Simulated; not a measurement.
# The cost of calculations on C2H7BN2

C2H7BN2 has 12 atoms, and is taken here with a charge of +1 and with spin multiplicity 2. A run at the CCSD(T)/cc-pVDZ level (105 basis functions) took 2.1 min, on 1 thread of an Intel Xeon Platinum 8488C (Sapphire Rapids). Every run below took under five minutes.

Neighbour distances include: C–N 1.48 Å, B–N 1.38 Å, B–C 1.59 Å, N–H 1.01 Å. Single points, computed with an electronic-structure code. Settings: unrestricted. Each run used 1 thread of an Intel Xeon Platinum 8488C (Sapphire Rapids).
- PBE (cc-pVDZ, 105 functions): 11 s; energy −214.21510 hartree
- revPBE (cc-pVDZ, 105 functions): 11 s; energy −214.43731 hartree
- HF (cc-pVDZ, 105 functions): 5.4 s; energy −213.15288 hartree
- B3LYP (6-31G*, 89 functions): 12 s; energy −214.48127 hartree
- MP2 (cc-pVDZ, 105 functions; 5 frozen orbitals): 8.7 s; energy −213.80312 hartree, correlation energy −0.65024 hartree
- CCSD(T) (cc-pVDZ, 105 functions; 5 frozen orbitals): 2.1 min; energy −213.88355 hartree, correlation energy −0.73067 hartree

No ratio to PBE/cc-pVDZ is drawn for B3LYP/6-31G*, MP2/cc-pVDZ or CCSD(T)/cc-pVDZ, because of different settings or searches for a lower state. MP2/cc-pVDZ gives 89 % of the correlation energy of CCSD(T)/cc-pVDZ.

The CCSD(T)/cc-pVDZ run was launched with `dft run input.yaml --threads 1 --pin off --max-ram 2610MiB --events-out events.jsonl --progress --plain --runs-dir runs`.

Each time is the wall time of a single run on a host shared with other jobs, which makes it rough. The program was a development build of December 2026, and later builds may differ in speed. Unless noted, its times include a search for a lower state from other starts. The results hold for the settings shown, and need not be converged.
